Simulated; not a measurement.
# Timings for C2H5O: PBE, CCSD(T) and more

C2H5O has 8 atoms, and is taken here with a charge of +1 and with spin multiplicity 1. A run at the CCSD(T)/def2-TZVPP level (163 basis functions) needed 20 s, on 2 threads of an Arm Neoverse V1. Every run below took under a minute.

Neighbour distances: C–C 1.26 Å, O–H 0.96 Å, C–H 1.10 to 1.14 Å. No bond of normal length joins C2H3 and H2O, which come within 1.55 Å. Single points, run with an electronic-structure code. Settings: def2-TZVPP (163 functions). Each run used 2 threads of an Arm Neoverse V1.

| Method | Energy (hartree) | Correlation energy (hartree) | HOMO–LUMO gap (eV) | Wall time | Notes |
| --- | --- | --- | --- | --- | --- |
| PBE-D4 | −153.92065 | – | – | 1.1 s |  |
| r²SCAN-D4 | −154.01756 | – | – | 2.0 s |  |
| B3LYP-D4 | −154.12099 | – | – | 1.4 s |  |
| PBE0-D4 | −153.92615 | – | 4.90 | 1.4 s |  |
| ωB97M-V | −154.04040 | – | – | 4.4 s |  |
| CCSD(T) | −153.80496 | −0.59789 | – | 20 s | 3 frozen orbitals |

On like hardware and at like settings, r²SCAN-D4 took about 1.8 times as long as PBE-D4, ωB97M-V about 4.0 times and CCSD(T) about 18 times.

The CCSD(T) run was launched with `dft run in.yaml --threads 2 --pin off --events-out ev --progress --plain --max-ram 4352MiB`.

Times are wall-clock times, each measured once on a host shared with other jobs, which makes it rough. The program was a development build of December 2026, and later builds may differ in speed. Unless noted, its times include a search for a lower state from other starts. The results hold for the settings shown, and need not be converged.
